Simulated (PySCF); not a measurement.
# What PBE and PBE0 cost for Gd2H6

Gd2H6 has 8 atoms, and is taken here as neutral and with spin multiplicity 1. A run at the PBE0 level (96 basis functions) finished in 5.9 s in PySCF, on 2 threads of an Arm Neoverse V1, building on an earlier run. Every run below took under ten seconds.

Neighbour distances: Gd–Gd 3.60 Å, Gd–H 2.03 to 2.20 Å. Single points with forces, computed with PySCF 2.14.0. Settings: Gd lcecp-1-SVP with ECP53, H def2-SVP (96 functions); density fitting; 7 f electrons in the core, outside the multiplicity; started from an earlier run. Hardware for each run: 2 threads of an Arm Neoverse V1.
- PBE: 6.4 s; energy −75.30221 hartree, HOMO–LUMO gap 2.78 eV
- revPBE: 6.6 s; energy −75.38314 hartree, HOMO–LUMO gap 2.89 eV
- r²SCAN: 9.1 s; energy −75.32697 hartree, HOMO–LUMO gap 3.40 eV
- PBE0: 5.9 s; energy −75.27844 hartree, HOMO–LUMO gap 4.83 eV

No ratio to PBE is drawn for r²SCAN or PBE0, because of a start from an earlier run.

The PBE0 run was launched with `OMP_NUM_THREADS=2 python run.py`.

Each time is the wall time of a single run on a host shared with other jobs, which makes it rough. Results belong to these settings; their convergence is not shown here.
